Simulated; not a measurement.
# The cost of calculations on C3H4N

C3H4N (SMILES C[CH+]C#N) has 8 atoms, and is taken here with a charge of +1 and with spin multiplicity 1. A run at the CCSD(T)/def2-TZVPP level (180 basis functions) finished in 43 s, on 2 threads of an Arm Neoverse V1. Every run below took under a minute.

Neighbour distances: C–N 1.16 Å, C–C 1.39 to 1.42 Å, C–H 1.09 to 1.11 Å. Single points, computed with an electronic-structure code. Settings: def2-TZVPP (180 functions). Each one ran with 2 threads of an Arm Neoverse V1.
- PBE-D4: 1.7 s; energy −170.93154 hartree
- r²SCAN-D4: 3.5 s; energy −171.04157 hartree
- B3LYP-D4: 2.2 s; energy −171.15486 hartree
- PBE0-D4: 2.2 s; energy −170.93381 hartree, HOMO–LUMO gap 5.20 eV
- ωB97M-V: 7.5 s; energy −171.07072 hartree
- CCSD(T) (4 frozen orbitals): 43 s; energy −170.77555 hartree, correlation energy −0.69649 hartree

On like hardware and at like settings, r²SCAN-D4 took about 2.0 times as long as PBE-D4, ωB97M-V about 4.4 times and CCSD(T) about 25 times.

The CCSD(T) run was launched with `dft run in.yaml --threads 2 --pin off --events-out ev --progress --plain --max-ram 4352MiB`.

Times are wall-clock times, each measured once on a host shared with other jobs, which makes it rough. The times of the program are those of a development build of December 2026. Unless noted, its times include a search for a lower state from other starts. The results hold for the settings shown, and need not be converged.
